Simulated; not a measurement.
# Timings for C3H11ClSi2: r²SCAN, CCSD(T) and more

C3H11ClSi2 (SMILES CCC([SiH3])[SiH2]Cl) has 17 atoms, and is taken here as neutral and with spin multiplicity 1. A run at the CCSD(T)/def2-SVP level (151 basis functions) needed 40 s, on 2 threads of an Intel Xeon at 2.7 GHz.

Neighbour distances include: Si–Cl 2.09 Å, Si–C 1.88 to 1.90 Å, C–C 1.53 to 1.55 Å, Si–H 1.49 Å. Single points, computed with an electronic-structure code. Each one ran with 2 threads of an Intel Xeon at 2.7 GHz.

| Method | Basis | Energy (hartree) | Correlation energy (hartree) | Wall time | Notes |
| --- | --- | --- | --- | --- | --- |
| MP2 | def2-TZVPP (373 functions) | −1158.48172 | −0.97461 | 24 s | 18 frozen orbitals |
| CCSD(T) | def2-SVP (151 functions) | −1157.89965 | −0.88365 | 40 s | 18 frozen orbitals |

No cost ratio is given, since the runs differ in settings.

Another geometry was used too. Neighbour distances include: Si–Cl 2.02 Å, Si–C 1.90 to 1.91 Å, C–C 1.52 to 1.53 Å, Si–H 1.46 to 1.47 Å. Single point, run with an electronic-structure code. Settings: def2-SVP (151 functions); no search from other starts. r²SCAN-D4 took 4.5 s on 2 threads of an Intel Xeon at 2.7 GHz. Result: energy −1159.60113 hartree.

The CCSD(T)/def2-SVP run was launched with `dft run input.yaml --threads 2 --pin off --max-ram 5220MiB --events-out events.jsonl --progress --plain --runs-dir runs`.

Times are wall-clock times, each measured once on a host shared with other jobs, which makes it rough. The program was a development build of December 2026, and later builds may differ in speed. Unless noted, its times include a search for a lower state from other starts. The results hold for the settings shown, and need not be converged.
